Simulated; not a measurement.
Timings for NbO2: PBE, CCSD(T) and more

NbO2 has 3 atoms, and is taken here with a charge of −1 and with spin multiplicity 3, which need not be its ground state. A run at the CCSD(T)/def2-TZVPPD level (136 basis functions) finished in 12 s, on 4 threads of an Arm Neoverse V2, building on an earlier run. Every run below took under a minute.

Neighbour distances: Nb–O 1.76 Å. Single points, computed with an electronic-structure code. Settings: unrestricted; no search from other starts; core potential; started from an earlier run. Each one ran with 4 threads of an Arm Neoverse V2.

Method      Basis                        Energy (hartree)  Correlation energy (hartree)  Wall time  Notes
BLYP-D4     def2-TZVPD (120 functions)   −207.57980        –                             1.4 s
PBE-D4      def2-TZVPD (120 functions)   −207.48273        –                             1.4 s
r²SCAN-D4   def2-TZVPD (120 functions)   −207.56124        –                             3.2 s
HSE06-D4    def2-TZVPD (120 functions)   −207.41150        –                             3.1 s
r²SCANh-D4  def2-TZVPD (120 functions)   −207.52486        –                             6.0 s
ωB97M-V     def2-TZVPD (120 functions)   −207.45340        –                             13 s
MP2         def2-TZVPD (120 functions)   −207.10880        −0.87947                      0.85 s     2 frozen orbitals
RPA@PBE     def2-TZVPD (120 functions)   −207.42136        −1.25753                      2.0 s      2 frozen orbitals
CCSD(T)     def2-TZVPPD (136 functions)  −207.18161        −0.94640                      12 s       2 frozen orbitals

No ratio to PBE-D4/def2-TZVPD is drawn for the higher levels, because of different settings or a start from an earlier run. The highest filled level lies above zero in at least one run, where the extra charge is then held only by the finite basis.

The CCSD(T)/def2-TZVPPD run was launched with:
    dft run in.yaml --threads 4 --pin off --events-out ev --progress --plain --max-ram 3916MiB

Each time is the wall time of a single run on a shared host, where other jobs can slow it. The times of the program are those of a development build of December 2026. The results hold for the settings shown, and need not be converged.
